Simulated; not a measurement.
# C4H7AlO: results and run times by method

C4H7AlO (SMILES C#C[CH2][AlH][CH2]O) has 13 atoms, and is taken here as neutral and with spin multiplicity 1. A run at the CCSD(T)/def2-TZVPP level (295 basis functions) needed 3.1 min, on 4 threads of an AMD EPYC 9R45 (Zen 5). Every run below took under five minutes.

Neighbour distances include: Al–C 1.97 Å, C–O 1.42 Å, C–C 1.20 to 1.44 Å, Al–H 1.59 Å. Single points, computed with an electronic-structure code. Each run used 4 threads of an AMD EPYC 9R45 (Zen 5).

| Method | Basis | Energy (hartree) | Correlation energy (hartree) | HOMO–LUMO gap (eV) | Dipole (D) | Wall time | Notes |
| --- | --- | --- | --- | --- | --- | --- | --- |
| PBE-D4 | def2-TZVPP (295 functions) | −473.87347 | – | 3.67 | 1.93 | 1.1 s | also forces |
| r²SCAN-D4 | def2-TZVPP (295 functions) | −474.13401 | – | 4.20 | 1.98 | 1.8 s | also forces |
| B3LYP-D4 | def2-TZVPP (295 functions) | −474.34389 | – | 5.16 | 1.98 | 2.2 s | also forces |
| PBE0-D4 | def2-TZVPP (295 functions) | −473.91226 | – | 5.61 | – | 1.4 s |  |
| ωB97X-V | def2-TZVPP (295 functions) | −474.18330 | – | 9.80 | – | 3.2 s |  |
| B2PLYP | def2-TZVPP (295 functions) | −473.98872 | – | – | – | 2.6 s | 10 frozen orbitals |
| MP2 | def2-QZVPP (565 functions) | −473.38379 | −1.02838 | – | – | 12 s | 10 frozen orbitals |
| CCSD(T) | def2-TZVPP (295 functions) | −473.38363 | −1.04582 | – | – | 3.1 min | 10 frozen orbitals |

At the same numerical settings on the same kind of machine, r²SCAN-D4/def2-TZVPP took about 1.6 times as long as PBE-D4/def2-TZVPP, and B3LYP-D4/def2-TZVPP about 2.0 times. No ratio to PBE-D4/def2-TZVPP is drawn for the other higher levels, since the runs differ in settings.

The CCSD(T)/def2-TZVPP run was launched with `dft run in.yaml --threads 4 --pin off --events-out ev --progress --plain --max-ram 10444MiB`.

Times are wall-clock times, each measured once on a host shared with other jobs, which makes it rough. The program was a development build of December 2026, and later builds may differ in speed. Unless noted, its times include a search for a lower state from other starts. Results belong to these settings; their convergence is not shown here.
